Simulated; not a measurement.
How long does r²SCAN take for SrO?

The system is a crystal of composition SrO. A run at the r²SCAN level (4 atoms, 6×6×6 k mesh) needed 25 s, on 1 thread of an Arm Neoverse V2, building on an earlier run. Every run below took under a minute.

Cell: 4 atoms, space group R3m, edges of 6.586 Å, angles of 31.7°, 17.47 Å³ per atom. Single points, computed with an electronic-structure code. Settings: a 6×6×6 k mesh; no spin polarisation. Hardware for each run: 1 thread of an Arm Neoverse V2.

Method  Basis        Gap (eV)  Pressure (GPa)  Wall time  Notes
PBE     PAW, 420 eV  3.33      0.0             3.8 s      also forces and stress
r²SCAN  PAW, 500 eV  3.90      –               25 s       started from an earlier run; also bands on a path

No cost ratio is given, since the runs differ in settings.

Starting cell: 2 atoms, space group F-43m, edges of 3.918 Å, angles of 59.9°, 21.23 Å³ per atom. Relaxation of cell and atoms, computed with an electronic-structure code. Settings: plane waves to 500 eV with PAW; an 8×8×8 k mesh; no spin polarisation. r²SCAN+rVV10 took 21 s on 2 threads of an Arm Neoverse V1. Result: relaxed volume 21.55 Å³/atom, gap 2.81 eV.

The r²SCAN run was launched with:
    dft run input.yaml --threads 1 --pin off --max-ram 2560MiB --backend cpu --events-out ev --progress --plain --runs-dir out

Times are wall-clock times, each measured once on a host shared with other jobs, which makes it rough. The program was a development build of December 2026, and later builds may differ in speed. Gaps are read on the k mesh, which can miss the band edges. The results hold for the settings shown, and need not be converged.
